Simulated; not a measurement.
# The cost of calculations on C3H7FO

C3H7FO (SMILES COC(C)F) has 12 atoms, and is taken here as neutral and with spin multiplicity 3, which need not be its ground state. A run at the CCSD(T)/cc-pVDZ level (105 basis functions) finished in 7.0 min, on 1 thread of an Arm Neoverse V2.

Neighbour distances: C–F 1.39 Å, C–O 1.37 to 1.41 Å, C–C 1.50 Å, C–H 1.09 to 1.10 Å. Single points, run with an electronic-structure code. Settings: cc-pVDZ (105 functions); unrestricted. Each one ran with 1 thread of an Arm Neoverse V2.

| Method | Energy (hartree) | Correlation energy (hartree) | Wall time | Notes |
| --- | --- | --- | --- | --- |
| PBE | −292.96486 | – | 27 s |  |
| SVWN5 | −291.01433 | – | 14 s |  |
| r²SCAN | −293.14494 | – | 54 s |  |
| HF | −291.66295 | – | 17 s |  |
| B3LYP | −293.29191 | – | 43 s |  |
| PBE0 | −292.97093 | – | 51 s |  |
| MP2 | −292.43545 | −0.77250 | 15 s | 5 frozen orbitals |
| CCSD(T) | −292.52500 | −0.86206 | 7.0 min | 5 frozen orbitals |

No ratio to PBE is drawn for the higher levels, because of different settings or searches for a lower state. MP2 gives 90 % of the correlation energy of CCSD(T).

The CCSD(T) run was launched with `dft run input.yaml --threads 1 --pin off --max-ram 2610MiB --events-out events.jsonl --progress --plain --runs-dir runs`.

Times are wall-clock times, each measured once on a host shared with other jobs, which makes it rough. The program was a development build of December 2026, and later builds may differ in speed. Unless noted, its times include a search for a lower state from other starts. The results hold for the settings shown, and need not be converged.
